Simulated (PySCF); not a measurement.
# C3H7N2 at 2 levels of theory: results, times and hardware

C3H7N2 (SMILES C[N-]CC=N) has 12 atoms, and is taken here with a charge of −1 and with spin multiplicity 1. A run at the B3LYP-D3(BJ)/ma-def2-TZVP level (217 basis functions) took 36 s in PySCF, on 1 thread of an Intel Xeon at 2.5 GHz. Every run below took under a minute.

Neighbour distances: C–N 1.30 to 1.44 Å, C–C 1.47 Å, N–H 1.03 Å, C–H 1.09 to 1.12 Å. NMR calculation, run with PySCF 2.14.0 (with in-house routines). Settings: pcSseg-1 (120 functions); density fitting. PBE0 took 20 s on 1 thread of an Intel Xeon at 2.5 GHz. Result: mean C shielding 110.2 ppm, mean H shielding 29.43 ppm, HOMO–LUMO gap 5.44 eV.

The geometry is the same as above. Single point, computed with PySCF 2.14.0 (with in-house routines). Settings: ma-def2-TZVP (217 functions); density fitting. B3LYP-D3(BJ) took 36 s on 1 thread of an Intel Xeon at 2.5 GHz. Result: energy −228.08196 hartree, HOMO–LUMO gap 2.76 eV.

The highest filled level lies above zero in at least one run, where the extra charge is then held only by the finite basis.

Each time is the wall time of a single run on a host shared with other jobs, which makes it rough. The results hold for the settings shown, and need not be converged.
